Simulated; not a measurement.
# How long does HSE06 take for LiAl15N16H?

The system is a supercell of composition LiAl15N16H with a charge of −1 per cell. A run at the HSE06 level (33 atoms, 1×1×1 shifted k mesh) took 6.7 s, on 8 threads of an Intel Xeon 6975P-C (Granite Rapids), building on an earlier run. Every run below took under ten seconds.

Cell: 33 atoms, edges of 6.260, 6.260 and 10.035 Å, angles of 90°, 90° and 120°, 10.32 Å³ per atom. Single points with forces, run with an electronic-structure code. Settings: a 1×1×1 shifted k mesh; no spin polarisation. Each one ran with 8 threads of an Intel Xeon 6975P-C (Granite Rapids).

| Method | Basis | Gap (eV) | Largest force (eV/Å) | Wall time | Notes |
| --- | --- | --- | --- | --- | --- |
| LDA | PAW (an earlier set), 420 eV | 4.94 | 0.243 | 0.99 s |  |
| PBE | PAW (an earlier set), 550 eV | 5.06 | 0.019 | 1.4 s |  |
| r²SCAN | PAW (an earlier set), 500 eV | 5.66 | 0.446 | 1.7 s |  |
| HSE06 | PAW (an earlier set), 420 eV | 6.41 | 0.509 | 6.7 s | started from an earlier run; also populations and analysis of states |

No ratio to PBE is drawn for r²SCAN or HSE06, since the runs differ in settings. The gap is 1.47 eV wider with HSE06 than with LDA.

The HSE06 run was launched with `dft run input.yaml --threads 8 --pin off --max-ram 18841MiB --backend cpu --events-out ev --progress --plain --runs-dir out`.

Each time is the wall time of a single run on a shared host, where other jobs can slow it. The program was a development build of December 2026, and later builds may differ in speed. Gaps lie between the cell's highest filled and lowest empty level on the k mesh. The 1×1×1 mesh is coarse, and a denser one would cost more. Results belong to these settings; their convergence is not shown here.
